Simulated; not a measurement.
# Li2H2S2: results and run times by method

Li2H2S2 has 6 atoms, and is taken here with a charge of +1 and with spin multiplicity 2. A run at the PBE0-D4/def2-TZVP level (114 basis functions) finished in 1.5 s, on 4 threads of an Arm Neoverse V2, building on an earlier run. Every run below took under ten seconds.

Neighbour distances: Li–S 2.40 Å, S–H 1.36 Å. Single points, computed with an electronic-structure code. Settings: def2-TZVP (114 functions); unrestricted; no search from other starts; started from an earlier run. Each run used 4 threads of an Arm Neoverse V2.

| Method | Energy (hartree) | Wall time |
| --- | --- | --- |
| PBE-D4 | −812.13737 | 1.2 s |
| PBE0-D4 | −812.20845 | 1.5 s |

No cost ratio is given, because of a start from an earlier run.

The PBE0-D4 run was launched with `dft run in.yaml --threads 4 --pin off --events-out ev --progress --plain --max-ram 3916MiB`.

Times are wall-clock times, each measured once on a shared host, where other jobs can slow it. The times of the program are those of a development build of December 2026. Results belong to these settings; their convergence is not shown here.
